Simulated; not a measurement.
# How long does CCSD(T) take for C2H8InN?

C2H8InN has 12 atoms, and is taken here as neutral and with spin multiplicity 1. A run at the CCSD(T)/def2-TZVPP level (255 basis functions) took 3.1 min, on 4 threads of an Arm Neoverse V2. Every run below took under five minutes.

Neighbour distances include: In–N 2.44 Å, In–C 2.20 Å, C–N 1.49 Å, C–C 1.52 Å. Single points, computed with an electronic-structure code. Settings: core potential. Each run used 4 threads of an Arm Neoverse V2.

| Method | Basis | Energy (hartree) | Correlation energy (hartree) | HOMO–LUMO gap (eV) | Dipole (D) | Wall time | Notes |
| --- | --- | --- | --- | --- | --- | --- | --- |
| LDA | def2-TZVPP (255 functions) | −324.39604 | – | 4.35 | – | 1.1 s |  |
| revPBE-D4 | def2-TZVPP (255 functions) | −325.97096 | – | 4.42 | – | 1.8 s |  |
| B97M-V | def2-TZVPP (255 functions) | −325.93798 | – | 4.72 | – | 9.5 s |  |
| r²SCAN-D4 | def2-TZVPP (255 functions) | −325.92905 | – | 5.01 | 3.44 | 4.4 s | also forces |
| HSE06-D4 | def2-TZVPP (255 functions) | −325.77100 | – | 5.46 | – | 2.9 s |  |
| LC-ωPBE | def2-TZVPP (255 functions) | −325.89439 | – | 10.57 | – | 2.4 s |  |
| PBE0-D4 | def2-TZVPP (255 functions) | −325.78138 | – | 6.21 | – | 2.8 s |  |
| B2PLYP | def2-TZVPP (255 functions) | −325.59833 | – | – | – | 5.5 s | 7 frozen orbitals |
| MP2 | def2-QZVPP (493 functions) | −325.17907 | −1.09918 | – | – | 21 s | 7 frozen orbitals |
| RPA@PBE | def2-TZVPP (255 functions) | −325.41110 | −1.39178 | – | – | 6.0 s | 7 frozen orbitals |
| CCSD(T) | def2-TZVPP (255 functions) | −325.01038 | −0.93821 | – | – | 3.1 min | 7 frozen orbitals |

On like hardware and at like settings, B2PLYP/def2-TZVPP took about 5.0 times as long as LDA/def2-TZVPP, RPA@PBE/def2-TZVPP about 5.5 times and CCSD(T)/def2-TZVPP about 170 times. No ratio to LDA/def2-TZVPP is drawn for r²SCAN-D4/def2-TZVPP or MP2/def2-QZVPP, since the runs differ in settings.

The CCSD(T)/def2-TZVPP run was launched with `dft run in.yaml --threads 4 --pin off --events-out ev --progress --plain --max-ram 10444MiB`.

Each time is the wall time of a single run on a shared host, where other jobs can slow it. The program was a development build of December 2026, and later builds may differ in speed. Unless noted, its times include a search for a lower state from other starts. Results belong to these settings; their convergence is not shown here.
